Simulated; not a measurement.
# Timings for C4B3: PBE, B2PLYP and more

C4B3 has 7 atoms, and is taken here as neutral and with spin multiplicity 2. A run at the B2PLYP/def2-TZVP level (217 basis functions) took 7.0 s, on 4 threads of an Arm Neoverse V2, building on an earlier run. Every run below took under a minute.

Neighbour distances: C–C 1.32 Å, B–C 1.40 to 1.47 Å, B–B 1.62 to 2.06 Å. Single points, run with an electronic-structure code. Settings: def2-TZVP (217 functions); unrestricted; no search from other starts; started from an earlier run. Each one ran with 4 threads of an Arm Neoverse V2.
- PBE-D4: 3.7 s; energy −226.45137 hartree
- r²SCAN-D4 (also forces): 16 s; energy −226.61475 hartree, dipole 1.05 D
- HF: 6.0 s; energy −225.29126 hartree
- CAM-B3LYP-D4: 11 s; energy −226.59177 hartree
- PBE0-D4: 9.5 s; energy −226.45187 hartree
- B2PLYP (7 frozen orbitals): 7.0 s; energy −226.53758 hartree

No ratio to PBE-D4 is drawn for the higher levels, because of different settings or a start from an earlier run. ⟨S²⟩ of the unrestricted determinant reaches 1.55, against 0.75 for a pure spin state.

The B2PLYP run was launched with `dft run in.yaml --threads 4 --pin off --events-out ev --progress --plain --max-ram 4787MiB`.

Each time is the wall time of a single run on a shared host, where other jobs can slow it. The program was a development build of December 2026, and later builds may differ in speed. Results belong to these settings; their convergence is not shown here.
